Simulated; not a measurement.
# How long does r²SCAN take for Na4RuH6?

The system is a periodic cell of composition Na4RuH6. A run at the r²SCAN level (22 atoms, 5×5×5 k mesh) finished in 41 s, on 1 thread of an AMD EPYC 7R13 (Zen 3). Every run below took under a minute.

Cell: 22 atoms, space group R-3c, edges of 6.443 Å, angles of 89.3°, 12.15 Å³ per atom. Single points with forces and stress, computed with an electronic-structure code. Settings: no spin polarisation.
- PBE (plane waves to 420 eV with PAW; 3×3×3 mesh): 4.1 s on 1 thread of an Intel Xeon Platinum 8488C (Sapphire Rapids); gap 2.04 eV, pressure 1.0 GPa, largest force 0.028 eV/Å
- r²SCAN (plane waves to 500 eV with PAW; 5×5×5 mesh; also populations and field gradients): 41 s on 1 thread of an AMD EPYC 7R13 (Zen 3); gap 2.39 eV, pressure −0.1 GPa, largest force 0.027 eV/Å

No ratio is drawn from the two times, since the runs differ in hardware and settings.

The r²SCAN run was launched with `dft run input.yaml --threads 1 --pin off --max-ram 2560MiB --backend cpu --events-out ev --progress --plain --runs-dir out`.

Each time is the wall time of a single run on a host shared with other jobs, which makes it rough. The times of the program are those of a development build of December 2026. Gaps are read on the k mesh, which can miss the band edges. Results belong to these settings; their convergence is not shown here.
